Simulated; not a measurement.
# How long does CCSD(T) take for CH6FNOSi?

CH6FNOSi has 11 atoms, and is taken here as neutral and with spin multiplicity 1. A run at the CCSD(T)/def2-TZVPP level (250 basis functions) needed 23 s, on 8 threads of an AMD EPYC 9R45 (Zen 5).

Neighbour distances include: Si–C 1.94 Å, C–O 1.23 Å, C–N 1.34 Å, Si–H 1.48 to 1.49 Å. No bond of normal length joins CH5NOSi and HF, which come within 1.52 Å. Single points, run with an electronic-structure code. Hardware for each run: 8 threads of an AMD EPYC 9R45 (Zen 5).

| Method | Basis | Energy (hartree) | Correlation energy (hartree) | HOMO–LUMO gap (eV) | Wall time | Notes |
| --- | --- | --- | --- | --- | --- | --- |
| BLYP-D4 | def2-TZVPP (250 functions) | −561.13571 | – | – | 0.50 s |  |
| PBE-D4 | def2-TZVPP (250 functions) | −560.74177 | – | – | 0.45 s |  |
| B97M-V | def2-TZVPP (250 functions) | −561.02725 | – | – | 1.4 s |  |
| r²SCAN-D4 | def2-TZVPP (250 functions) | −561.01857 | – | – | 0.80 s |  |
| HF | STO-3G (35 functions) | −552.04653 | – | – | 0.10 s |  |
| B3LYP-D4 | def2-TZVPP (250 functions) | −561.21609 | – | – | 0.60 s |  |
| PBE0-D4 | def2-TZVPP (250 functions) | −560.77067 | – | 7.21 | 0.65 s |  |
| ωB97M-V | def2-TZVPP (250 functions) | −561.06119 | – | – | 1.4 s |  |
| B2PLYP | def2-TZVPP (250 functions) | −560.87442 | – | – | 1.1 s | 9 frozen orbitals |
| MP2 | def2-QZVPP (478 functions) | −560.29024 | −1.08230 | – | 4.2 s | 9 frozen orbitals |
| RPA@PBE | def2-TZVPP (250 functions) | −560.72021 | −1.60306 | – | 1.1 s | 9 frozen orbitals |
| CCSD(T) | def2-TZVPP (250 functions) | −560.25849 | −1.07184 | – | 23 s | 9 frozen orbitals |

At the same numerical settings on the same kind of machine, B2PLYP/def2-TZVPP took about 0.81 times as long as B97M-V/def2-TZVPP, RPA@PBE/def2-TZVPP about 0.81 times and CCSD(T)/def2-TZVPP about 17 times. A ratio under one can come from fewer iterations or a quieter host. No ratio to B97M-V/def2-TZVPP is drawn for B3LYP-D4/def2-TZVPP, PBE0-D4/def2-TZVPP or MP2/def2-QZVPP, because of different settings or a very short run.

The CCSD(T)/def2-TZVPP run was launched with `dft run in.yaml --threads 8 --pin off --events-out ev --progress --plain --max-ram 19148MiB`.

Times are wall-clock times, each measured once on a host shared with other jobs, which makes it rough. The program was a development build of December 2026, and later builds may differ in speed. Unless noted, its times include a search for a lower state from other starts. Results belong to these settings; their convergence is not shown here.
